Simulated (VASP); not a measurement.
How long does r²SCAN take for LuAlAs2?

The system is a crystal of composition LuAlAs2. A run at the r²SCAN level (4 atoms, 6×6×4 k mesh) took 4.3 min in VASP, with 1 MPI rank on an Intel Xeon.

Cell: 4 atoms, space group P4/mmm, edges of 3.883, 3.883 and 5.620 Å, angles of 90°, 21.18 Å³ per atom. Single points with forces and stress, computed with VASP 6.6.1. Settings: no spin polarisation.

Method  Basis                     k mesh  Gap (eV)  Pressure (GPa)  Wall time  Hardware                      Notes
PBE     PAW (Al, As, Lu), 600 eV  6×6×4   none      1.8             49 s       1 MPI rank, Intel Xeon        also fields on a grid
PBEsol  PAW (Al, As, Lu), 600 eV  4×4×4   none      −0.3            30 s       1 MPI rank, AMD EPYC (Zen 5)
r²SCAN  PAW (Al, As, Lu), 660 eV  6×6×4   none      0.3             4.3 min    1 MPI rank, Intel Xeon

No ratio to PBE is drawn for r²SCAN, since the runs differ in settings. The time of r²SCAN includes a first step with PBE, which took 55 s.

Starting cell: 4 atoms, space group P4/mmm, edges of 3.902, 3.902 and 5.666 Å, angles of 90°, 21.57 Å³ per atom. Relaxation of cell and atoms, run with VASP 6.6.1. Settings: plane waves to 660 eV with PAW (Al, As, Lu); a 6×6×4 k mesh; no spin polarisation. r²SCAN took 28 min with 1 MPI rank on an AMD EPYC (Zen 5). Result: relaxed volume 21.25 Å³/atom, no gap.

The time of r²SCAN includes a first relaxation with PBE, which took 96 s.

Each step of the r²SCAN (single point) run was launched with:
    mpirun -np 1 vasp_std > vasp.out

Times are wall-clock times, each measured once on a shared host, where other jobs can slow it. Results belong to these settings; their convergence is not shown here.
